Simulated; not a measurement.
C4H8Cu: results and run times by method

C4H8Cu has 13 atoms, and is taken here as neutral and with spin multiplicity 2. A run at the CCSD(T)/def2-SVP level (127 basis functions) took 60 s, on 4 threads of an Arm Neoverse V1, building on an earlier run. Every run below took under five minutes.

Neighbour distances: Cu–C 2.05 Å, C–C 1.41 Å, C–H 1.10 Å. Single points, computed with an electronic-structure code. Settings: unrestricted; no search from other starts. Hardware for each run: 4 threads of an Arm Neoverse V1.

Method     Basis                      Energy (hartree)  Correlation energy (hartree)  Wall time  Notes
PBE-D4     def2-TZVP (217 functions)  −1797.32659       –                             4.3 s      started from an earlier run
r²SCAN-D4  def2-TZVP (217 functions)  −1797.67345       –                             11 s       started from an earlier run
HF         6-31G (79 functions)       −1794.62988       –                             0.95 s
B3LYP-D4   6-31G (79 functions)       −1797.44568       –                             2.4 s
PBE0-D4    def2-TZVP (217 functions)  −1797.33432       –                             9.5 s      started from an earlier run; also forces
PBE-QIDH   def2-TZVP (217 functions)  −1797.00924       –                             11 s       13 frozen orbitals; started from an earlier run
MP2        def2-TZVP (217 functions)  −1796.15558       −1.13552                      7.5 s      13 frozen orbitals; started from an earlier run
RPA@PBE    def2-TZVP (217 functions)  −1796.63259       −1.69342                      8.5 s      13 frozen orbitals; started from an earlier run
CCSD(T)    def2-SVP (127 functions)   −1795.57763       −0.95827                      60 s       13 frozen orbitals; started from an earlier run

No ratio to PBE-D4/def2-TZVP is drawn for the higher levels, because of different settings or a start from an earlier run. ⟨S²⟩ of the unrestricted determinant reaches 1.23, against 0.75 for a pure spin state.

The CCSD(T)/def2-SVP run was launched with:
    dft run in.yaml --threads 4 --pin off --events-out ev --progress --plain --max-ram 8704MiB

Each time is the wall time of a single run on a shared host, where other jobs can slow it. The program was a development build of December 2026, and later builds may differ in speed. Results belong to these settings; their convergence is not shown here.
